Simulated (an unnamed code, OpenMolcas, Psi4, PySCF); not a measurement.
The cost of calculations on C4H4

C4H4 has 8 atoms, and is taken here with a charge of +1 and with spin multiplicity 2. A run at the CCSD(T)/def2-TZVPP level (180 basis functions) took 65 s in the unnamed code, on 4 threads of an Arm Neoverse V2.

Neighbour distances: C–C 1.20 to 1.42 Å, C–H 1.06 to 1.09 Å. Single points, run with the unnamed code. Settings: unrestricted.

Method    Basis                       Energy (hartree)  Correlation energy (hartree)  Wall time  Hardware                    Notes
PBE       cc-pVDZ (76 functions)      −154.18876        –                             6.6 s      1 thread, Arm Neoverse V2
revPBE    cc-pVDZ (76 functions)      −154.36334        –                             6.0 s      1 thread, Arm Neoverse V2
r²SCAN    cc-pVDZ (76 functions)      −154.30222        –                             13 s       1 thread, Arm Neoverse V2
HF        cc-pVDZ (76 functions)      −153.42195        –                             4.2 s      1 thread, Arm Neoverse V2
B3LYP     cc-pVDZ (76 functions)      −154.40247        –                             7.8 s      1 thread, Arm Neoverse V2
HSE06     cc-pVDZ (76 functions)      −154.19540        –                             8.7 s      1 thread, Arm Neoverse V2
PBE0      cc-pVDZ (76 functions)      −154.20410        –                             9.0 s      1 thread, Arm Neoverse V2
PBE-QIDH  cc-pVDZ (76 functions)      −154.13290        –                             12 s       1 thread, Arm Neoverse V2   4 frozen orbitals
MP2       cc-pVDZ (76 functions)      −153.87689        −0.45494                      4.8 s      1 thread, Arm Neoverse V2   4 frozen orbitals
RPA@PBE   cc-pVDZ (76 functions)      −154.16809        −0.78191                      11 s       1 thread, Arm Neoverse V2   4 frozen orbitals
CCSD(T)   cc-pVDZ (76 functions)      −153.94297        −0.52102                      33 s       1 thread, Arm Neoverse V2   4 frozen orbitals
CCSD(T)   def2-TZVPP (180 functions)  −154.09121        −0.62198                      65 s       4 threads, Arm Neoverse V2  4 frozen orbitals

No ratio to PBE/cc-pVDZ is drawn for the higher levels, because of different hardware or settings or searches for a lower state. MP2/cc-pVDZ gives 87 % of the correlation energy of CCSD(T)/cc-pVDZ.

The geometry is the same as above. Single points, computed with Psi4 1.11. Settings: cc-pVDZ (76 functions); unrestricted. Each one ran with 1 thread of an Intel Xeon at 2.5 GHz (Skylake/Cascade Lake).

Method   Energy (hartree)  Correlation energy (hartree)  Notes
PBE      −154.18876        –                             also forces
r²SCAN   −154.30223        –                             also forces
HF       −153.42195        –
PBE0     −154.20410        –
B2PLYP   −154.22527        –                             4 frozen orbitals; density fitting for correlation
MP2      −153.87689        −0.45494                      4 frozen orbitals
MP3      −153.91252        −0.49057                      4 frozen orbitals
CCSD(T)  −153.94297        −0.52102                      4 frozen orbitals

MP2 gives 87 % of the correlation energy of CCSD(T).

The geometry is the same as above. Single points, computed with PySCF 2.14.0. Settings: cc-pVDZ (76 functions); unrestricted.

Method   Energy (hartree)  Correlation energy (hartree)  Hardware                   Notes
PBE      −154.18876        –                             1 thread, Arm Neoverse V2
r²SCAN   −154.30221        –                             1 thread, Arm Neoverse V2
B3LYP    −154.40247        –                             1 thread, Arm Neoverse V2
B2PLYP   −154.22527        –                             1 thread, Arm Neoverse N1  4 frozen orbitals
CCSD(T)  −153.94297        −0.52102                      1 thread, Arm Neoverse V2  4 frozen orbitals

The geometry is the same as above. Single points, run with OpenMolcas 26.06. Settings: cc-pVDZ (76 functions). Hardware for each run: 1 thread of an Arm Neoverse V1.

Method   Energy (hartree)  Notes
PBE      −154.18876        unrestricted
r²SCAN   −154.30221        unrestricted
HF       −153.42195        unrestricted
PBE0     −154.20410        unrestricted
CCSD(T)  −153.94322        4 frozen orbitals; restricted open-shell

The CCSD(T)/def2-TZVPP run was launched with:
    dft run in.yaml --threads 4 --pin off --events-out ev --progress --plain --max-ram 10444MiB

Each time is the wall time of a single run on a shared host, where other jobs can slow it. The times of the unnamed code are those of a development build of December 2026. Unless noted, its times include a search for a lower state from other starts. The results hold for the settings shown, and need not be converged.
